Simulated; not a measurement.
# How long does r²SCAN take for Hf2Pd2Se2O3Br2?

The system is a crystal of composition Hf2Pd2Se2O3Br2. A run at the r²SCAN level (11 atoms, 10×10×2 k mesh) finished in 7.2 min, on 1 thread of an Intel Xeon 6975P-C (Granite Rapids). Every run below took under ten minutes.

Starting cell: 11 atoms, space group Pmm2, edges of 3.800, 3.800 and 15.324 Å, angles of 90°, 20.12 Å³ per atom. Relaxation of cell and atoms, computed with an electronic-structure code. Settings: plane waves to 420 eV with PAW; a 3×3×1 k mesh; no spin polarisation. PBE took 3.0 min on 1 thread of an Intel Xeon 6975P-C (Granite Rapids). Result: relaxed volume 19.43 Å³/atom, no gap.

Another cell: 11 atoms, space group P-4m2, edges of 3.540, 3.540 and 19.138 Å, angles of 90°, 21.81 Å³ per atom. Single point with forces, stress and populations, computed with an electronic-structure code. Settings: plane waves to 500 eV with PAW; a 10×10×2 k mesh; spin-polarised. r²SCAN took 7.2 min on 1 thread of an Intel Xeon 6975P-C (Granite Rapids). Result: no gap, pressure −1.5 GPa, largest force 0.246 eV/Å, net moment 3.56 μB.

The r²SCAN run was launched with `dft run input.yaml --threads 1 --pin off --max-ram 2816MiB --backend cpu --events-out ev --progress --plain --runs-dir out`.

Times are wall-clock times, each measured once on a shared host, where other jobs can slow it. The times of the program are those of a development build of December 2026. With spin, its times can include a search for a lower state. The 3×3×1 mesh is coarse, and a denser one would cost more. Some runs may not have reached the lowest state. The results hold for the settings shown, and need not be converged.
